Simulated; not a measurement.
# C2H6N2O at 11 levels of theory: results, times and hardware

C2H6N2O (SMILES C=NC(N)O) has 11 atoms, and is taken here as neutral and with spin multiplicity 1. A run at the CCSD(T)/def2-TZVPP level (239 basis functions) finished in 1.9 min, on 4 threads of an Arm Neoverse V2.

Neighbour distances include: C–O 1.41 Å, C–N 1.26 to 1.45 Å, O–H 0.96 Å, N–H 1.01 Å. Single points, computed with an electronic-structure code. Each run used 4 threads of an Arm Neoverse V2.

| Method | Basis | Energy (hartree) | Correlation energy (hartree) | HOMO–LUMO gap (eV) | Dipole (D) | Wall time | Notes |
| --- | --- | --- | --- | --- | --- | --- | --- |
| LDA | def2-TZVPP (239 functions) | −262.47365 | – | 4.28 | – | 0.90 s |  |
| revPBE-D4 | def2-TZVPP (239 functions) | −264.57796 | – | 4.42 | – | 1.5 s |  |
| B97M-V | def2-TZVPP (239 functions) | −264.59020 | – | 5.16 | – | 6.0 s |  |
| r²SCAN-D4 | def2-TZVPP (239 functions) | −264.48788 | – | 4.93 | 1.06 | 3.2 s | also forces |
| BHLYP-D4 | def2-TZVPP (239 functions) | −264.48656 | – | 9.70 | – | 1.9 s |  |
| HSE06-D4 | def2-TZVPP (239 functions) | −264.32338 | – | 6.25 | – | 2.0 s |  |
| PBE0-D4 | def2-TZVPP (239 functions) | −264.33729 | – | 7.05 | – | 1.9 s |  |
| B2PLYP | def2-TZVPP (239 functions) | −264.42818 | – | – | – | 3.8 s | 5 frozen orbitals |
| MP2 | def2-QZVPP (465 functions) | −264.13802 | −1.05446 | – | – | 16 s | 5 frozen orbitals |
| RPA@PBE | def2-TZVPP (239 functions) | −264.57081 | −1.55339 | – | – | 3.5 s | 5 frozen orbitals |
| CCSD(T) | def2-TZVPP (239 functions) | −264.12504 | −1.05370 | – | – | 1.9 min | 5 frozen orbitals |

On like hardware and at like settings, B2PLYP/def2-TZVPP took about 2.5 times as long as revPBE-D4/def2-TZVPP, RPA@PBE/def2-TZVPP about 2.3 times and CCSD(T)/def2-TZVPP about 75 times. No ratio to revPBE-D4/def2-TZVPP is drawn for r²SCAN-D4/def2-TZVPP or MP2/def2-QZVPP, since the runs differ in settings.

The CCSD(T)/def2-TZVPP run was launched with `dft run in.yaml --threads 4 --pin off --events-out ev --progress --plain --max-ram 10444MiB`.

Each time is the wall time of a single run on a shared host, where other jobs can slow it. The times of the program are those of a development build of December 2026. Unless noted, its times include a search for a lower state from other starts. Results belong to these settings; their convergence is not shown here.
